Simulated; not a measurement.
# Timings for C4H6BFSi: HF and r²SCAN

C4H6BFSi (SMILES FC1=C([SiH3])BC=C1) has 13 atoms, and is taken here as neutral and with spin multiplicity 1. A run at the r²SCAN-D4/def2-SVP level (132 basis functions) took 1.6 s, on 2 threads of an Intel Xeon 6975P-C (Granite Rapids).

Neighbour distances include: Si–C 1.88 Å, C–F 1.34 Å, C–C 1.34 to 1.48 Å, B–C 1.57 to 1.58 Å. Single points, computed with an electronic-structure code. Each one ran with 2 threads of an Intel Xeon 6975P-C (Granite Rapids).

| Method | Basis | Energy (hartree) | HOMO–LUMO gap (eV) | Wall time | Notes |
| --- | --- | --- | --- | --- | --- |
| r²SCAN-D4 | def2-SVP (132 functions) | −569.67295 | 2.04 | 1.6 s | no search from other starts |
| HF | STO-3G (45 functions) | −561.07168 | – | 0.20 s |  |

No ratio is drawn from the two times, since the runs differ in settings.

The r²SCAN-D4/def2-SVP run was launched with `dft run input.yaml --threads 2 --pin off --max-ram 5220MiB --events-out events.jsonl --progress --plain --runs-dir runs`.

Times are wall-clock times, each measured once on a shared host, where other jobs can slow it. The times of the program are those of a development build of December 2026. Unless noted, its times include a search for a lower state from other starts. Results belong to these settings; their convergence is not shown here.
